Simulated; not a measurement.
# CrH8O4: results and run times by method

CrH8O4 has 13 atoms, and is taken here with a charge of +1 and with spin multiplicity 6, which need not be its ground state. A run at the PBE0-D4/def2-TZVP level (217 basis functions) finished in 5.5 s, on 4 threads of an Intel Xeon 6975P-C (Granite Rapids).

Neighbour distances: Cr–O 2.04 Å, O–H 0.97 Å. Single points, computed with an electronic-structure code. Settings: def2-TZVP (217 functions); unrestricted; no search from other starts. Each run used 4 threads of an Intel Xeon 6975P-C (Granite Rapids).

| Method | Energy (hartree) | Wall time | Notes |
| --- | --- | --- | --- |
| PBE-D4 | −1349.58715 | 4.5 s | started from an earlier run |
| r²SCAN-D4 | −1349.97325 | 8.5 s | started from an earlier run |
| PBE0-D4 | −1349.61133 | 5.5 s |  |

No ratio to PBE-D4 is drawn for r²SCAN-D4 or PBE0-D4, because of different settings or a start from an earlier run.

The PBE0-D4 run was launched with `dft run in.yaml --threads 4 --pin off --events-out ev --progress --plain --max-ram 8704MiB`.

Times are wall-clock times, each measured once on a host shared with other jobs, which makes it rough. The times of the program are those of a development build of December 2026. Results belong to these settings; their convergence is not shown here.
